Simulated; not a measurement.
# Timings for C3H5NSeSi: r²SCAN, CCSD(T) and more

C3H5NSeSi (SMILES C=C[SiH2][Se]C#N) has 11 atoms, and is taken here as neutral and with spin multiplicity 1. A run at the CCSD(T)/def2-SVP level (131 basis functions) took 18 s, on 4 threads of an Arm Neoverse V1. Every run below took under a minute.

Neighbour distances include: Si–Se 2.34 Å, C–Se 1.85 Å, Si–C 1.86 Å, C–N 1.16 Å. Single points, run with an electronic-structure code. Hardware for each run: 4 threads of an Arm Neoverse V1.

| Method | Basis | Energy (hartree) | Correlation energy (hartree) | Wall time | Notes |
| --- | --- | --- | --- | --- | --- |
| MP2 | def2-TZVPP (284 functions) | −2860.85304 | −1.05063 | 7.5 s | 18 frozen orbitals |
| CCSD(T) | def2-SVP (131 functions) | −2860.15385 | −0.95017 | 18 s | 18 frozen orbitals |

No ratio is drawn from the two times, since the runs differ in settings.

Another geometry was used too. Neighbour distances include: Si–Se 2.32 Å, C–Se 1.80 Å, Si–C 1.88 Å, C–N 1.15 Å. Single point, run with an electronic-structure code. Settings: def2-SVP (131 functions); no search from other starts. r²SCAN-D4 took 1.8 s on 4 threads of an Arm Neoverse V1. Result: energy −2862.44536 hartree.

The CCSD(T)/def2-SVP run was launched with `dft run input.yaml --threads 4 --pin off --max-ram 7830MiB --events-out events.jsonl --progress --plain --runs-dir runs`.

Each time is the wall time of a single run on a shared host, where other jobs can slow it. The times of the program are those of a development build of December 2026. Unless noted, its times include a search for a lower state from other starts. Results belong to these settings; their convergence is not shown here.
